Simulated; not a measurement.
# C6H16Sn2 at 3 levels of theory: results, times and hardware

C6H16Sn2 has 24 atoms, and is taken here as neutral and with spin multiplicity 3, which need not be its ground state. A run at the PBE0-D4/def2-TZVP level (382 basis functions) took 11 s, on one NVIDIA H100 GPU and 2 threads of an AMD EPYC 7R13 (Zen 3).

Neighbour distances: Sn–Sn 3.15 Å, Sn–C 2.18 to 2.21 Å, C–H 1.11 Å. Single points, computed with an electronic-structure code. Settings: def2-TZVP (382 functions); unrestricted; no search from other starts; core potential. Each one ran with one NVIDIA H100 GPU and 2 threads of an AMD EPYC 7R13 (Zen 3).

| Method | Energy (hartree) | Wall time | Notes |
| --- | --- | --- | --- |
| PBE-D4 | −666.43531 | 11 s | started from an earlier run |
| r²SCAN-D4 | −666.77275 | 6.5 s | started from an earlier run |
| PBE0-D4 | −666.48088 | 11 s |  |

No ratio to PBE-D4 is drawn for r²SCAN-D4 or PBE0-D4, because of different settings or a start from an earlier run.

The PBE0-D4 run was launched with `dft run in.yaml --threads 2 --pin off --events-out ev --progress --plain --max-ram 32768MiB --backend cuda --devices 0, --max-vram 18GiB`.

Each time is the wall time of a single run on a shared host, where other jobs can slow it. Other jobs may have used the GPU too. The times of the program are those of a development build of December 2026. Results belong to these settings; their convergence is not shown here.
